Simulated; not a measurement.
# How long does PBE0 take for CH8NSi?

CH8NSi has 11 atoms, and is taken here as neutral and with spin multiplicity 2. A geometry optimisation at the PBE0-D4/def2-SVP level (86 basis functions) needed 9.8 s, on 2 threads of an Arm Neoverse V2. Every run below took under a minute.

Neighbour distances at the start: Si–N 1.74 Å, Si–H 1.50 Å, N–H 1.01 to 1.02 Å, C–H 1.10 to 1.11 Å. No bond of normal length joins SiNH4 and CH4, which come within 2.67 Å. Geometry optimisation, computed with an electronic-structure code. Settings: def2-SVP (86 functions); unrestricted. PBE0-D4 took 9.8 s on 2 threads of an Arm Neoverse V2. Result: energy −386.72351 hartree, dipole 1.64 D.

Neighbour distances at the start: Si–N 1.74 Å, Si–H 1.49 Å, N–H 1.01 Å, C–H 1.09 to 1.10 Å. No bond of normal length joins SiNH4 and CH4, which come within 2.67 Å. Geometry optimisation, computed with an electronic-structure code. Settings: def2-mTZVP (84 functions); unrestricted. B3LYP took 19 s on 2 threads of an AMD EPYC 7R43 (Zen 3). Result: energy −387.19155 hartree, dipole 1.59 D.

The PBE0-D4/def2-SVP run was launched with `dft run input.yaml --threads 2 --pin off --max-ram 3072MiB --backend cpu --events-out ev --progress --plain --runs-dir out`.

Each time is the wall time of a single run on a shared host, where other jobs can slow it. The times of the program are those of a development build of December 2026. Unless noted, its times include a search for a lower state from other starts. The results hold for the settings shown, and need not be converged.
